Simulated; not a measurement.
# CH4NSi: results and run times by method

CH4NSi (SMILES C1[N][SiH2]1) has 7 atoms, and is taken here as neutral and with spin multiplicity 2. A run at the CCSD(T)/def2-TZVPP level (160 basis functions) took 67 s, on 2 threads of an Arm Neoverse V1. Every run below took under five minutes.

Neighbour distances include: Si–N 1.73 Å, Si–C 1.88 Å, C–N 1.41 Å, Si–H 1.48 Å. Single points, run with an electronic-structure code. Settings: def2-TZVPP (160 functions); unrestricted. Hardware for each run: 2 threads of an Arm Neoverse V1.

| Method | Energy (hartree) | Correlation energy (hartree) | Wall time | Notes |
| --- | --- | --- | --- | --- |
| PBE-D4 | −384.43245 | – | 2.3 s |  |
| r²SCAN-D4 | −384.61750 | – | 7.0 s |  |
| B3LYP-D4 | −384.72651 | – | 4.0 s |  |
| PBE0-D4 | −384.46355 | – | 4.2 s |  |
| ωB97M-V | −384.62894 | – | 12 s |  |
| CCSD(T) | −384.04892 | −0.52329 | 67 s | 7 frozen orbitals |

No ratio to PBE-D4 is drawn for the higher levels, because of different settings or searches for a lower state.

The CCSD(T) run was launched with `dft run in.yaml --threads 2 --pin off --events-out ev --progress --plain --max-ram 4352MiB`.

Times are wall-clock times, each measured once on a host shared with other jobs, which makes it rough. The times of the program are those of a development build of December 2026. Unless noted, its times include a search for a lower state from other starts. The results hold for the settings shown, and need not be converged.
